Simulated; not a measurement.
C2H6BBe at 2 levels of theory: results, times and hardware

C2H6BBe has 10 atoms, and is taken here as neutral and with spin multiplicity 2. A run at the r²SCAN-D4/def2-SVP level (81 basis functions) took 4.2 s, on 1 thread of an Arm Neoverse V1. Every run below took under ten seconds.

Neighbour distances include: C–C 1.44 Å, B–C 1.67 to 1.69 Å, Be–C 1.69 Å, Be–B 2.12 Å. Single points, computed with an electronic-structure code. Settings: unrestricted. Each one ran with 1 thread of an Arm Neoverse V1.

Method     Basis                    Energy (hartree)  Wall time  Notes
r²SCAN-D4  def2-SVP (81 functions)  −119.16046        4.2 s      no search from other starts
HF         STO-3G (26 functions)    −117.01622        0.18 s

No cost ratio is given, since the runs differ in settings.

The r²SCAN-D4/def2-SVP run was launched with:
    dft run input.yaml --threads 1 --pin off --max-ram 2610MiB --events-out events.jsonl --progress --plain --runs-dir runs

Each time is the wall time of a single run on a shared host, where other jobs can slow it. The times of the program are those of a development build of December 2026. Unless noted, its times include a search for a lower state from other starts. Results belong to these settings; their convergence is not shown here.
